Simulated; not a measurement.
# GeSiHOCl at 2 levels of theory: results, times and hardware

GeSiHOCl has 5 atoms, and is taken here as neutral and with spin multiplicity 1. A run at the r²SCAN-D4/def2-SVP level (87 basis functions) finished in 1.4 s, on 2 threads of an Intel Xeon Platinum 8259CL (Cascade Lake). Every run below took under ten seconds.

Neighbour distances: Ge–O 1.76 Å, Si–Cl 2.07 Å, Si–O 1.61 Å, Ge–H 1.68 Å. Single points, computed with an electronic-structure code. Each one ran with 2 threads of an Intel Xeon Platinum 8259CL (Cascade Lake).

| Method | Basis | Energy (hartree) | HOMO–LUMO gap (eV) | Wall time | Notes |
| --- | --- | --- | --- | --- | --- |
| r²SCAN-D4 | def2-SVP (87 functions) | −2901.91760 | 2.64 | 1.4 s | no search from other starts |
| HF | STO-3G (42 functions) | −2866.39495 | – | 0.36 s |  |

No cost ratio is given, since the runs differ in settings.

The r²SCAN-D4/def2-SVP run was launched with `dft run input.yaml --threads 2 --pin off --max-ram 4350MiB --events-out events.jsonl --progress --plain --runs-dir runs`.

Each time is the wall time of a single run on a shared host, where other jobs can slow it. The program was a development build of December 2026, and later builds may differ in speed. Unless noted, its times include a search for a lower state from other starts. The results hold for the settings shown, and need not be converged.
